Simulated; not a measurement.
# How long does r²SCAN take for WBr2Cl2?

The system is a sheet of composition WBr2Cl2. A run at the r²SCAN level (5 atoms, 8×8×1 k mesh) needed 5.5 min, on 1 thread of an Arm Neoverse V2. Every run below took under ten minutes.

Cell: 5 atoms, edges of 4.772, 4.773 and 35.233 Å, angles of 90°. Single points with forces, stress, bands on a path, DOS, Bader charges, populations and fields on a grid, computed with an electronic-structure code. Settings: an 8×8×1 k mesh; no spin polarisation. Hardware for each run: 1 thread of an Arm Neoverse V2.
- LDA (plane waves to 420 eV with PAW): 2.6 min; no gap, largest force 0.627 eV/Å
- PBE (plane waves to 420 eV with PAW): 2.9 min; no gap, largest force 0.001 eV/Å
- r²SCAN (plane waves to 500 eV with PAW): 5.5 min; no gap, largest force 0.256 eV/Å

No ratio to PBE is drawn for r²SCAN, since the runs differ in settings.

The r²SCAN run was launched with `dft run input.yaml --threads 1 --pin off --max-ram 2560MiB --backend cpu --events-out ev --progress --plain --runs-dir out`.

Times are wall-clock times, each measured once on a shared host, where other jobs can slow it. The times of the program are those of a development build of December 2026. Results belong to these settings; their convergence is not shown here.
